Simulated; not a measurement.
# Si2PH7S: results and run times by method

Si2PH7S (SMILES [SiH3]P([SiH3])S) has 11 atoms, and is taken here as neutral and with spin multiplicity 1. A run at the r²SCAN-D4/def2-SVP level (107 basis functions) needed 2.4 s, on 2 threads of an Arm Neoverse V2. Every run below took under ten seconds.

Neighbour distances: P–S 2.10 Å, Si–P 2.24 Å, S–H 1.33 Å, Si–H 1.46 to 1.47 Å. Single points, run with an electronic-structure code. Each run used 2 threads of an Arm Neoverse V2.
- r²SCAN-D4 (def2-SVP, 107 functions; no search from other starts): 2.4 s; energy −1322.22584 hartree, HOMO–LUMO gap 5.05 eV
- HF (STO-3G, 43 functions): 0.18 s; energy −1305.39038 hartree

No ratio is drawn from the two times, since the runs differ in settings.

The r²SCAN-D4/def2-SVP run was launched with `dft run input.yaml --threads 2 --pin off --max-ram 4350MiB --events-out events.jsonl --progress --plain --runs-dir runs`.

Times are wall-clock times, each measured once on a shared host, where other jobs can slow it. The times of the program are those of a development build of December 2026. Unless noted, its times include a search for a lower state from other starts. The results hold for the settings shown, and need not be converged.
